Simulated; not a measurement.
# C2Cl2N2S2Si at 3 levels of theory: results, times and hardware

C2Cl2N2S2Si has 9 atoms, and is taken here as neutral and with spin multiplicity 3, which need not be its ground state. A run at the PBE0-D4/def2-TZVP level (309 basis functions) took 12 s, on one NVIDIA H100 GPU and 2 threads of an AMD EPYC 7R13 (Zen 3). Every run below took under a minute.

Neighbour distances: Si–Cl 2.04 Å, C–S 1.57 Å, Si–N 1.70 Å, C–N 1.20 Å. Single points, run with an electronic-structure code. Settings: def2-TZVP (309 functions); unrestricted; no search from other starts. Each run used one NVIDIA H100 GPU and 2 threads of an AMD EPYC 7R13 (Zen 3).

| Method | Energy (hartree) | Wall time | Notes |
| --- | --- | --- | --- |
| PBE-D4 | −2191.11311 | 13 s | started from an earlier run |
| r²SCAN-D4 | −2191.93557 | 14 s | started from an earlier run |
| PBE0-D4 | −2191.25525 | 12 s |  |

No ratio to PBE-D4 is drawn for r²SCAN-D4 or PBE0-D4, because of different settings or a start from an earlier run.

The PBE0-D4 run was launched with `dft run in.yaml --threads 2 --pin off --events-out ev --progress --plain --max-ram 32768MiB --backend cuda --devices 0, --max-vram 18GiB`.

Times are wall-clock times, each measured once on a shared host, where other jobs can slow it. Other jobs may have used the GPU too. The times of the program are those of a development build of December 2026. Results belong to these settings; their convergence is not shown here.
